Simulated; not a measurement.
# AlSiNH4O at 2 levels of theory: results, times and hardware

AlSiNH4O has 8 atoms, and is taken here with a charge of +1 and with spin multiplicity 2. A run at the PBE0/def2-TZVPD level (199 basis functions) needed 23 s, on 2 threads of an Intel Xeon at 2.5 GHz (Skylake/Cascade Lake).

Neighbour distances include: Al–Si 2.47 Å, Si–O 1.68 Å, Al–O 1.75 Å, Si–N 1.76 Å. Single point, run with an electronic-structure code. Settings: def2-TZVPD (199 functions); unrestricted. PBE0 took 23 s on 2 threads of an Intel Xeon at 2.5 GHz (Skylake/Cascade Lake). Result: energy −663.77220 hartree.

Another geometry was used too. Neighbour distances include: Al–Si 2.44 Å, Si–O 1.66 Å, Si–N 1.74 Å, Al–O 1.74 Å. Single point with forces, run with an electronic-structure code. Settings: cc-pVDZ (84 functions); unrestricted. wPBEh took 7.5 s on 2 threads of an Intel Xeon 6975P-C (Granite Rapids). Result: energy −663.71416 hartree.

The PBE0/def2-TZVPD run was launched with `dft run input.yaml --threads 2 --pin off --max-ram 4350MiB --events-out events.jsonl --progress --plain --runs-dir runs`.

Each time is the wall time of a single run on a shared host, where other jobs can slow it. The times of the program are those of a development build of December 2026. Unless noted, its times include a search for a lower state from other starts. The results hold for the settings shown, and need not be converged.
